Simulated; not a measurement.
# C2OSn at 3 levels of theory: results, times and hardware

C2OSn (SMILES O=C=[C]=[Sn]) has 4 atoms, and is taken here as neutral and with spin multiplicity 1. A run at the CCSD(T)/def2-TZVPP level (143 basis functions) finished in 16 s, on 1 thread of an Arm Neoverse V1. Every run below took under a minute.

Neighbour distances: Sn–C 1.96 Å, C–O 1.17 Å, C–C 1.30 Å. Single points, run with an electronic-structure code. Settings: core potential. Each one ran with 1 thread of an Arm Neoverse V1.

| Method | Basis | Energy (hartree) | Correlation energy (hartree) | HOMO–LUMO gap (eV) | Dipole (D) | Wall time | Notes |
| --- | --- | --- | --- | --- | --- | --- | --- |
| PBE0 | def2-TZVPD (170 functions) | −365.58326 | – | 4.06 | 4.46 | 6.9 s | also forces |
| CCSD(T) | def2-TZVPP (143 functions) | −364.80834 | −0.85614 | – | – | 16 s | 7 frozen orbitals |

No ratio is drawn from the two times, since the runs differ in settings.

Another geometry was used too. Neighbour distances: Sn–C 1.98 Å, C–O 1.17 Å, C–C 1.28 Å. Single point, run with an electronic-structure code. Settings: def2-SVP (68 functions); no search from other starts; core potential. r²SCAN-D4 took 1.6 s on 1 thread of an Arm Neoverse V1. Result: energy −365.57078 hartree.

The CCSD(T)/def2-TZVPP run was launched with `dft run input.yaml --threads 1 --pin off --max-ram 2610MiB --events-out events.jsonl --progress --plain --runs-dir runs`.

Times are wall-clock times, each measured once on a host shared with other jobs, which makes it rough. The program was a development build of December 2026, and later builds may differ in speed. Unless noted, its times include a search for a lower state from other starts. Results belong to these settings; their convergence is not shown here.
